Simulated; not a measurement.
# What LDA and CCSD(T) cost for GaSiH4OBr

GaSiH4OBr (SMILES O[SiH2][GaH][Br]) has 8 atoms, and is taken here as neutral and with spin multiplicity 1. A run at the CCSD(T)/def2-TZVPP level (225 basis functions) finished in 63 s, on 4 threads of an AMD EPYC 9R45 (Zen 5). Every run below took under five minutes.

Neighbour distances include: Ga–Br 2.31 Å, Ga–Si 2.40 Å, Si–O 1.65 Å, Ga–H 1.56 Å. Single points, computed with an electronic-structure code. Each one ran with 4 threads of an AMD EPYC 9R45 (Zen 5).

| Method | Basis | Energy (hartree) | Correlation energy (hartree) | HOMO–LUMO gap (eV) | Dipole (D) | Wall time | Notes |
| --- | --- | --- | --- | --- | --- | --- | --- |
| LDA | def2-TZVPP (225 functions) | −4857.96036 | – | 3.44 | – | 0.60 s |  |
| BLYP-D4 | def2-TZVPP (225 functions) | −4866.36053 | – | 3.52 | – | 0.90 s |  |
| B97M-V | def2-TZVPP (225 functions) | −4865.34429 | – | 3.97 | – | 2.9 s |  |
| r²SCAN-D4 | def2-TZVPP (225 functions) | −4866.18508 | – | 4.02 | 2.97 | 1.8 s | also forces |
| HF | def2-TZVP (188 functions) | −4861.93986 | – | – | 3.22 | 1.4 s | also forces |
| HSE06-D4 | def2-TZVPP (225 functions) | −4865.51689 | – | 4.71 | – | 1.6 s |  |
| PBE0-D4 | def2-TZVPP (225 functions) | −4865.52338 | – | 5.46 | – | 1.4 s |  |
| r²SCAN0-D4 | def2-TZVPP (225 functions) | −4866.14396 | – | 5.73 | – | 2.0 s |  |
| PBE-QIDH | def2-TZVPP (225 functions) | −4864.77776 | – | – | – | 2.5 s | 24 frozen orbitals |
| MP2 | def2-QZVPP (425 functions) | −4863.49897 | −1.45451 | – | – | 10 s | 24 frozen orbitals |
| RPA@PBE | def2-TZVPP (225 functions) | −4863.22659 | −1.35906 | – | – | 2.0 s | 24 frozen orbitals |
| CCSD(T) | def2-TZVPP (225 functions) | −4862.85867 | −0.91656 | – | – | 63 s | 24 frozen orbitals |

With matching settings and hardware, PBE-QIDH/def2-TZVPP took about 0.89 times as long as B97M-V/def2-TZVPP, RPA@PBE/def2-TZVPP about 0.72 times and CCSD(T)/def2-TZVPP about 22 times. A ratio under one can come from fewer iterations or a quieter host. No ratio to B97M-V/def2-TZVPP is drawn for MP2/def2-QZVPP, since the runs differ in settings.

The CCSD(T)/def2-TZVPP run was launched with `dft run in.yaml --threads 4 --pin off --events-out ev --progress --plain --max-ram 10444MiB`.

Each time is the wall time of a single run on a host shared with other jobs, which makes it rough. The program was a development build of December 2026, and later builds may differ in speed. Unless noted, its times include a search for a lower state from other starts. The results hold for the settings shown, and need not be converged.
